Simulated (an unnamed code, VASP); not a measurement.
# The cost of calculations on Mg64Si31O

The system is a supercell of composition Mg64Si31O with a charge of +2 per cell. A run at the HSE06 level (96 atoms, 1×1×1 shifted k mesh) needed 40 s in the unnamed code, on one NVIDIA GB200 GPU and 8 threads of an Arm Neoverse V2.

Cell: 96 atoms, edges of 12.649 Å, angles of 90°, 21.08 Å³ per atom. Single points with forces, populations and analysis of states, computed with the unnamed code. Settings: a 1×1×1 shifted k mesh; no spin polarisation; symmetry off. Hardware for each run: one NVIDIA GB200 GPU and 8 threads of an Arm Neoverse V2.
- r²SCAN (plane waves to 500 eV with PAW): 5.9 s; gap 0.39 eV, largest force 0.145 eV/Å
- HSE06 (plane waves to 420 eV with PAW): 40 s; gap 0.58 eV, largest force 0.160 eV/Å

No ratio is drawn from the two times, since the runs differ in settings.

The cell is the same as above. Single point with forces, stress and populations, run with VASP 6.6.1. Settings: plane waves to 520 eV with PAW (Mg, O, Si); a 1×1×1 shifted k mesh; spin-polarised; symmetry off. PBEsol result: largest force 0.063 eV/Å.

A busy host probably lengthened the run of PBEsol.

The HSE06 run was launched with `dft run in.yaml --threads 8 --pin off --max-ram 118750MiB --runs-dir r --events-out ev --progress --plain --backend cuda --devices 0, --max-vram 170GiB`.

Times are wall-clock times, each measured once on a shared host, where other jobs can slow it. Other jobs may have used the GPU too. The times of the unnamed code are those of a development build of December 2026. Gaps lie between the cell's highest filled and lowest empty level on the k mesh. The results hold for the settings shown, and need not be converged.
